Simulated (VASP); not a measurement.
# Timings for Ta5PdSi2: PBE and r²SCAN

The system is a crystal of composition Ta5PdSi2. A run at the r²SCAN level (8 atoms, 10×10×4 k mesh) finished in 12 min in VASP, with 1 MPI rank on an Intel Xeon 6975P-C (Granite Rapids).

Cell: 8 atoms, space group P4/mmm, edges of 3.399, 3.399 and 11.528 Å, angles of 90°, 16.65 Å³ per atom. Single points with forces and stress, computed with VASP 6.6.1. Settings: plane waves to 520 eV with PAW (Pd, Si, Ta_pv); a 10×10×4 k mesh; no spin polarisation.

| Method | Gap (eV) | Pressure (GPa) | Largest force (eV/Å) | Wall time | Hardware |
| --- | --- | --- | --- | --- | --- |
| PBE | none | 0.1 | 0.009 | 12 min | 1 MPI rank, Intel Xeon Platinum 8481C (Sapphire Rapids) |
| r²SCAN | none | −2.6 | 0.090 | 12 min | 1 MPI rank, Intel Xeon 6975P-C (Granite Rapids) |

No ratio is drawn from the two times, since the runs differ in hardware and settings. The time of r²SCAN includes a first step with PBE, which took 3.0 min.

Each step of the r²SCAN run was launched with `mpirun -np 1 vasp_std > vasp.out`.

Times are wall-clock times, each measured once on a host shared with other jobs, which makes it rough. The results hold for the settings shown, and need not be converged.
